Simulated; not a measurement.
# C4H6BCl at 3 levels of theory: results, times and hardware

C4H6BCl has 12 atoms, and is taken here with a charge of +1 and with spin multiplicity 2. A run at the ωB97/x2c-TZVPPall level (281 basis functions) finished in 25 s, on 4 threads of an Arm Neoverse V1. Every run below took under a minute.

Neighbour distances include: C–Cl 1.73 Å, C–C 1.33 to 1.45 Å, B–C 1.53 Å, C–H 1.08 to 1.09 Å. Single points, run with an electronic-structure code. Settings: unrestricted. Hardware for each run: 4 threads of an Arm Neoverse V1.

| Method | Basis | Energy (hartree) | Wall time | Notes |
| --- | --- | --- | --- | --- |
| PBEsol | def2-TZVPP (281 functions) | −638.82572 | 25 s | also forces |
| r²SCANh | cc-pVDZ (118 functions) | −640.54848 | 7.0 s |  |
| ωB97 | x2c-TZVPPall (281 functions) | −642.21223 | 25 s | also forces |

No ratio to PBEsol/def2-TZVPP is drawn for r²SCANh/cc-pVDZ or ωB97/x2c-TZVPPall, since the runs differ in settings.

The ωB97/x2c-TZVPPall run was launched with `dft run in.yaml --threads 4 --pin off --events-out ev --progress --plain --max-ram 10444MiB`.

Each time is the wall time of a single run on a shared host, where other jobs can slow it. The times of the program are those of a development build of December 2026. Unless noted, its times include a search for a lower state from other starts. The results hold for the settings shown, and need not be converged.
